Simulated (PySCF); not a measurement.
# Timings for C4H6B: PBE, PBE0 and more

C4H6B has 11 atoms, and is taken here with a charge of +1 and with spin multiplicity 1. A run at the PBE0-D3(BJ)/def2-TZVP level (191 basis functions) took 7.3 s in PySCF, on 1 thread of an Arm Neoverse V1. Every run below took under a minute.

Neighbour distances: C–C 1.41 to 1.72 Å, B–C 1.53 to 1.55 Å, C–H 1.09 to 1.10 Å, B–H 1.19 Å. Single points, run with PySCF 2.14.0 (with in-house routines). Settings: def2-TZVP (191 functions); density fitting. Hardware for each run: 1 thread of an Arm Neoverse V1.

| Method | Energy (hartree) | HOMO–LUMO gap (eV) | Wall time |
| --- | --- | --- | --- |
| OPBE | −180.51554 | 4.86 | 16 s |
| PBE-D3(BJ) | −180.33277 | 4.76 | 16 s |
| LC-ωPBE | −180.44814 | 12.30 | 18 s |
| PBE0-D3(BJ) | −180.36123 | 7.12 | 7.3 s |

With matching settings and hardware, PBE0-D3(BJ) took about 0.47 times as long as PBE-D3(BJ). A ratio under one can come from fewer iterations or a quieter host.

Times are wall-clock times, each measured once on a host shared with other jobs, which makes it rough. Results belong to these settings; their convergence is not shown here.
